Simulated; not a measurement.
# CH4FMgN at 3 levels of theory: results, times and hardware

CH4FMgN (SMILES C=[NH+][MgH-][F]) has 8 atoms, and is taken here as neutral and with spin multiplicity 1. A run at the CCSD(T)/def2-TZVP level (149 basis functions) took 86 s, on 1 thread of an AMD EPYC (Zen 3). Every run below took under five minutes.

Neighbour distances include: Mg–F 1.80 Å, Mg–N 2.17 Å, C–N 1.27 Å, Mg–H 1.71 Å. Single points, computed with an electronic-structure code. Each run used 1 thread of an AMD EPYC (Zen 3).

| Method | Basis | Energy (hartree) | Correlation energy (hartree) | HOMO–LUMO gap (eV) | Dipole (D) | Wall time | Notes |
| --- | --- | --- | --- | --- | --- | --- | --- |
| PBE0 | def2-TZVPD (185 functions) | −395.00041 | – | 4.91 | 5.97 | 7.8 s | also forces |
| CCSD(T) | def2-TZVP (149 functions) | −394.70748 | −0.87710 | – | – | 86 s | 4 frozen orbitals |

No ratio is drawn from the two times, since the runs differ in settings.

Another geometry was used too. Neighbour distances include: Mg–F 1.73 Å, Mg–N 2.16 Å, C–N 1.25 Å, Mg–H 1.55 Å. Single point, run with an electronic-structure code. Settings: def2-SVP (80 functions); no search from other starts. r²SCAN-D4 took 4.5 s on 1 thread of an AMD EPYC (Zen 3). Result: energy −394.87631 hartree.

The CCSD(T)/def2-TZVP run was launched with `dft run input.yaml --threads 1 --pin off --max-ram 2610MiB --events-out events.jsonl --progress --plain --runs-dir runs`.

Times are wall-clock times, each measured once on a host shared with other jobs, which makes it rough. The program was a development build of December 2026, and later builds may differ in speed. Unless noted, its times include a search for a lower state from other starts. The results hold for the settings shown, and need not be converged.
